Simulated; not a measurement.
# What PBE and PBE0 cost for C15H15Br3MoN3

C15H15Br3MoN3 has 37 atoms, and is taken here with a charge of −1 and with spin multiplicity 5, which need not be its ground state. A run at the PBE0-D4/def2-TZVP level (832 basis functions) took 20 s, on one NVIDIA H100 GPU and 2 threads of an AMD EPYC 7R13 (Zen 3). Every run below took under a minute.

Neighbour distances include: Mo–Br 2.54 to 2.58 Å, Mo–N 2.20 to 2.22 Å, C–N 1.35 Å, C–C 1.39 to 1.40 Å. Single points, run with an electronic-structure code. Settings: def2-TZVP (832 functions); unrestricted; no search from other starts; density fitting; core potential. Each run used one NVIDIA H100 GPU and 2 threads of an AMD EPYC 7R13 (Zen 3).

| Method | Energy (hartree) | Wall time | Notes |
| --- | --- | --- | --- |
| PBE-D4 | −8534.08329 | 16 s | started from an earlier run |
| r²SCAN-D4 | −8535.69930 | 16 s | started from an earlier run |
| PBE0-D4 | −8534.35265 | 20 s |  |

No ratio to PBE-D4 is drawn for r²SCAN-D4 or PBE0-D4, because of different settings or a start from an earlier run. The highest filled level lies above zero in at least one run, where the extra charge is then held only by the finite basis.

The PBE0-D4 run was launched with `dft run in.yaml --threads 2 --pin off --events-out ev --progress --plain --max-ram 32768MiB --backend cuda --devices 0, --max-vram 18GiB`.

Times are wall-clock times, each measured once on a shared host, where other jobs can slow it. Other jobs may have used the GPU too. The times of the program are those of a development build of December 2026. Results belong to these settings; their convergence is not shown here.
